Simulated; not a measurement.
# How long does CCSD(T) take for CH2As?

CH2As has 4 atoms, and is taken here with a charge of +1 and with spin multiplicity 3, which need not be its ground state. A run at the CCSD(T)/def2-QZVPP level (206 basis functions) took 6.2 min, on 1 thread of an AMD EPYC 7R43 (Zen 3). Every run below took under ten minutes.

Neighbour distances: C–As 1.99 Å, C–H 1.08 Å. Single points, computed with an electronic-structure code.

| Method | Basis | Energy (hartree) | Correlation energy (hartree) | Wall time | Hardware | Notes |
| --- | --- | --- | --- | --- | --- | --- |
| BLYP | def2-QZVPP (206 functions) | −2274.87830 | – | 12 s | 1 thread, AMD EPYC 7R43 (Zen 3) | unrestricted |
| PBE | def2-QZVPP (206 functions) | −2274.44509 | – | 17 s | 1 thread, AMD EPYC 7R43 (Zen 3) | unrestricted |
| B97M-V | def2-QZVPP (206 functions) | −2274.41686 | – | 39 s | 1 thread, AMD EPYC 7R43 (Zen 3) | unrestricted |
| r²SCAN | def2-QZVPP (206 functions) | −2274.79594 | – | 22 s | 1 thread, AMD EPYC 7R43 (Zen 3) | unrestricted |
| HF | def2-QZVPP (206 functions) | −2272.93848 | – | 26 s | 1 thread, AMD EPYC 7R43 (Zen 3) | unrestricted |
| B3LYP | def2-QZVPP (206 functions) | −2274.87973 | – | 9.5 s | 1 thread, AMD EPYC 7R43 (Zen 3) | unrestricted |
| PBE0 | def2-QZVPP (206 functions) | −2274.50916 | – | 11 s | 1 thread, AMD EPYC 7R43 (Zen 3) | unrestricted |
| ωB97M-V | def2-QZVPP (206 functions) | −2274.68442 | – | 26 s | 1 thread, AMD EPYC 7R43 (Zen 3) | unrestricted |
| B2PLYP | def2-QZVPP (206 functions) | −2274.38685 | – | 22 s | 1 thread, AMD EPYC 7R43 (Zen 3) | 15 frozen orbitals; unrestricted |
| CCSD(T) | def2-TZVPP (107 functions) | −2273.15654 | −0.27042 | 11 s | 1 × NVIDIA H100 + 2 threads, AMD EPYC 7R13 (Zen 3) | 15 frozen orbitals; restricted open-shell |
| CCSD(T) | def2-QZVPP (206 functions) | −2273.21626 | −0.28344 | 6.2 min | 1 thread, AMD EPYC 7R43 (Zen 3) | 15 frozen orbitals; restricted open-shell |

No ratio to PBE/def2-QZVPP is drawn for the higher levels, because of different hardware or settings or searches for a lower state.

The CCSD(T)/def2-QZVPP run was launched with `dft run in.yaml --threads 1 --pin off --events-out ev --progress --plain --max-ram 2393MiB`.

Each time is the wall time of a single run on a shared host, where other jobs can slow it. Other jobs may have used the GPU too. The program was a development build of December 2026, and later builds may differ in speed. Unless noted, its times include a search for a lower state from other starts. The results hold for the settings shown, and need not be converged.
